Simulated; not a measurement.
# Timings for CH2BNa: r²SCAN and PBE0

CH2BNa (SMILES [BH]1[CH+][Na-]1) has 5 atoms, and is taken here as neutral and with spin multiplicity 3, which need not be its ground state. A run at the PBE0/def2-TZVPD level (127 basis functions) took 21 s, on 1 thread of an Arm Neoverse V2. Every run below took under a minute.

Neighbour distances include: Na–C 2.36 Å, Na–B 2.61 Å, B–C 1.33 Å, C–H 1.08 Å. Single point, run with an electronic-structure code. Settings: def2-TZVPD (127 functions); unrestricted. PBE0 took 21 s on 1 thread of an Arm Neoverse V2. Result: energy −226.11416 hartree.

Another geometry was used too. Neighbour distances include: Na–C 2.30 Å, Na–B 2.46 Å, B–C 1.34 Å, C–H 1.07 Å. Single point, run with an electronic-structure code. Settings: def2-SVP (53 functions); unrestricted; no search from other starts. r²SCAN-D4 took 5.7 s on 1 thread of an Arm Neoverse V2. Result: energy −226.09207 hartree.

The PBE0/def2-TZVPD run was launched with `dft run input.yaml --threads 1 --pin off --max-ram 2610MiB --events-out events.jsonl --progress --plain --runs-dir runs`.

Times are wall-clock times, each measured once on a host shared with other jobs, which makes it rough. The program was a development build of December 2026, and later builds may differ in speed. Unless noted, its times include a search for a lower state from other starts. Results belong to these settings; their convergence is not shown here.
